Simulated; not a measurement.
# How long does r²SCAN take for InP?

The system is a crystal of composition InP. A run at the r²SCAN level (4 atoms, 12×12×6 k mesh) finished in 3.7 min, on 1 thread of an Arm Neoverse V1. Every run below took under five minutes.

Cell: 4 atoms, space group C2/m, edges of 5.166, 5.166 and 6.743 Å, angles of 110.3°, 110.3° and 36°, 24.63 Å³ per atom. Single points with forces, stress, bands on a path, DOS, Bader charges, populations and fields on a grid, computed with an electronic-structure code. Settings: a 12×12×6 k mesh; no spin polarisation. Each one ran with 1 thread of an Arm Neoverse V1.
- PBE (plane waves to 420 eV with PAW): 2.3 min; no gap, pressure 0.0 GPa, largest force 0.010 eV/Å
- r²SCAN (plane waves to 500 eV with PAW): 3.7 min; no gap, pressure −1.6 GPa, largest force 0.231 eV/Å

No ratio is drawn from the two times, since the runs differ in settings.

The r²SCAN run was launched with `dft run input.yaml --threads 1 --pin off --max-ram 2560MiB --backend cpu --events-out ev --progress --plain --runs-dir out`.

Times are wall-clock times, each measured once on a host shared with other jobs, which makes it rough. The times of the program are those of a development build of December 2026. The results hold for the settings shown, and need not be converged.
